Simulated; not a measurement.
# What PBE and CCSDT(Q) cost for Si2NH

Si2NH has 4 atoms, and is taken here with a charge of +1 and with spin multiplicity 4, which need not be its ground state. A run at the CCSDT(Q)/cc-pVDZ level (55 basis functions) finished in 3.0 min, on 1 thread of an Arm Neoverse N1. Every run below took under five minutes.

Neighbour distances: Si–N 1.59 to 1.66 Å, Si–H 1.50 Å. Single points, run with an electronic-structure code. Settings: cc-pVDZ (55 functions). Each run used 1 thread of an Arm Neoverse N1.

| Method | Energy (hartree) | Correlation energy (hartree) | Wall time | Notes |
| --- | --- | --- | --- | --- |
| PBE | −633.52280 | – | 14 s | unrestricted |
| r²SCAN | −633.80006 | – | 33 s | unrestricted |
| HF | −632.49221 | – | 7.5 s | unrestricted |
| B3LYP | −633.90766 | – | 6.0 s | unrestricted |
| PBE0 | −633.56569 | – | 6.0 s | unrestricted |
| ωB97M-V | −633.81058 | – | 28 s | unrestricted |
| PBE-QIDH | −633.35168 | – | 20 s | 11 frozen orbitals; unrestricted |
| MP2 | −632.76073 | −0.27709 | 0.66 s | 11 frozen orbitals; restricted open-shell; no search from other starts |
| RPA@PBE | −632.94248 | −0.50227 | 20 s | 11 frozen orbitals; unrestricted |
| CCSD(T) | −632.80281 | −0.31060 | 49 s | 11 frozen orbitals; unrestricted |
| CCSDT(Q) | −632.80746 | −0.31524 | 3.0 min | 11 frozen orbitals; unrestricted |

No ratio to PBE is drawn for the higher levels, because of different settings or searches for a lower state. CCSDT(Q) lies 4.65 millihartree below CCSD(T). The T1 diagnostic reaches 0.058, so coupled cluster is less dependable here than usual.

The CCSDT(Q) run was launched with `dft run in.yaml --threads 1 --pin off --events-out ev --progress --plain --max-ram 2393MiB`.

Each time is the wall time of a single run on a shared host, where other jobs can slow it. The times of the program are those of a development build of December 2026. Unless noted, its times include a search for a lower state from other starts. Results belong to these settings; their convergence is not shown here.
